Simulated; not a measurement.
# The cost of calculations on CH3LiNSi

CH3LiNSi has 7 atoms, and is taken here as neutral and with spin multiplicity 2. A run at the CCSD(T)/def2-TZVPP level (165 basis functions) finished in 1.8 min, on 2 threads of an Arm Neoverse V2. Every run below took under five minutes.

Neighbour distances include: Si–N 1.71 Å, Si–C 1.71 Å, Li–C 1.87 Å, Si–H 1.49 Å. Single points, computed with an electronic-structure code. Settings: def2-TZVPP (165 functions); unrestricted. Each run used 2 threads of an Arm Neoverse V2.
- PBE-D4: 5.5 s; energy −391.33681 hartree
- r²SCAN-D4: 13 s; energy −391.54189 hartree
- B3LYP-D4: 6.5 s; energy −391.66423 hartree
- PBE0-D4: 7.0 s; energy −391.37175 hartree
- ωB97M-V: 41 s; energy −391.55628 hartree
- CCSD(T) (7 frozen orbitals): 1.8 min; energy −390.96492 hartree, correlation energy −0.55716 hartree

No ratio to PBE-D4 is drawn for the higher levels, because of different settings or searches for a lower state.

The CCSD(T) run was launched with `dft run in.yaml --threads 2 --pin off --events-out ev --progress --plain --max-ram 4352MiB`.

Times are wall-clock times, each measured once on a host shared with other jobs, which makes it rough. The times of the program are those of a development build of December 2026. Unless noted, its times include a search for a lower state from other starts. The results hold for the settings shown, and need not be converged.
